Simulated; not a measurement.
# How long does r²SCAN take for Hf3ZrS12?

The system is a crystal of composition Hf3ZrS12. A relaxation of cell and atoms at the r²SCAN level (16 atoms, 6×6×4 k mesh) needed 13 min, on 2 threads of an AMD EPYC 7R43 (Zen 3).

Starting cell: 16 atoms, space group Cm, edges of 6.297, 6.297 and 9.231 Å, angles of 83.9°, 83.9° and 70.2°, 21.34 Å³ per atom. Relaxation of cell and atoms, computed with an electronic-structure code. Settings: plane waves to 500 eV with PAW; a 6×6×4 k mesh; no spin polarisation. r²SCAN took 13 min on 2 threads of an AMD EPYC 7R43 (Zen 3). Result: relaxed volume 21.33 Å³/atom, gap 1.47 eV.

Starting cell: 16 atoms, space group Cm, edges of 6.187, 6.187 and 9.082 Å, angles of 84.2°, 84.2° and 70.6°, 20.34 Å³ per atom. Relaxation of cell and atoms, computed with an electronic-structure code. Settings: plane waves to 420 eV with PAW; a 6×6×4 k mesh; no spin polarisation. PBEsol took 8.0 min on 2 threads of an Arm Neoverse V2. Result: relaxed volume 20.34 Å³/atom, gap 0.89 eV.

The r²SCAN run was launched with `dft run input.yaml --threads 2 --pin off --max-ram 5120MiB --backend cpu --events-out ev --progress --plain --runs-dir out`.

Each time is the wall time of a single run on a host shared with other jobs, which makes it rough. The program was a development build of December 2026, and later builds may differ in speed. Gaps are read on the k mesh, which can miss the band edges. Results belong to these settings; their convergence is not shown here.
